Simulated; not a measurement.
# C4H7GeN: results and run times by method

C4H7GeN (SMILES N#CC1C[CH]1[GeH3]) has 13 atoms, and is taken here as neutral and with spin multiplicity 1. A run at the CCSD(T)/def2-SVP level (137 basis functions) finished in 13 s, on 2 threads of an Intel Xeon 6975P-C (Granite Rapids). Every run below took under a minute.

Neighbour distances include: Ge–C 1.97 Å, C–N 1.16 Å, C–C 1.44 to 1.53 Å, Ge–H 1.54 Å. Single points, run with an electronic-structure code. Each run used 2 threads of an Intel Xeon 6975P-C (Granite Rapids).

| Method | Basis | Energy (hartree) | Correlation energy (hartree) | Wall time | Notes |
| --- | --- | --- | --- | --- | --- |
| MP2 | def2-TZVPP (301 functions) | −2286.48862 | −1.09894 | 7.8 s | 14 frozen orbitals |
| CCSD(T) | def2-SVP (137 functions) | −2285.89271 | −0.99999 | 13 s | 14 frozen orbitals |

No cost ratio is given, since the runs differ in settings.

Another geometry was used too. Neighbour distances include: Ge–C 1.96 Å, C–N 1.15 Å, C–C 1.42 to 1.52 Å, Ge–H 1.49 to 1.50 Å. Single point, run with an electronic-structure code. Settings: def2-SVP (137 functions); no search from other starts. r²SCAN-D4 took 1.7 s on 2 threads of an Intel Xeon 6975P-C (Granite Rapids). Result: energy −2287.78200 hartree, HOMO–LUMO gap 7.36 eV.

The CCSD(T)/def2-SVP run was launched with `dft run input.yaml --threads 2 --pin off --max-ram 5220MiB --events-out events.jsonl --progress --plain --runs-dir runs`.

Times are wall-clock times, each measured once on a shared host, where other jobs can slow it. The times of the program are those of a development build of December 2026. Unless noted, its times include a search for a lower state from other starts. The results hold for the settings shown, and need not be converged.
